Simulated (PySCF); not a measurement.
# How long does PBE0 take for C8H6F2?

C8H6F2 (SMILES C=C(F)c1cccc(F)c1) has 16 atoms, and is taken here as neutral and with spin multiplicity 1. An NMR calculation at the PBE0/pcSseg-1 level (200 basis functions) finished in 29 s in PySCF, on 1 thread of an Arm Neoverse V2.

Neighbour distances: C–F 1.35 to 1.36 Å, C–C 1.33 to 1.46 Å, C–H 1.07 to 1.08 Å. NMR calculations, run with PySCF 2.14.0 (with in-house routines). Settings: pcSseg-1 (200 functions); density fitting. Hardware for each run: 1 thread of an Arm Neoverse V2.

| Method | Mean C shielding (ppm) | Mean H shielding (ppm) | HOMO–LUMO gap (eV) | Wall time | Notes |
| --- | --- | --- | --- | --- | --- |
| KT3 | 61.2 | 25.27 | 3.72 | 44 s |  |
| PBE0 | 51.9 | 24.87 | 5.50 | 29 s | also field gradients |

No cost ratio is given, since the runs differ in settings.

Times are wall-clock times, each measured once on a shared host, where other jobs can slow it. The results hold for the settings shown, and need not be converged.
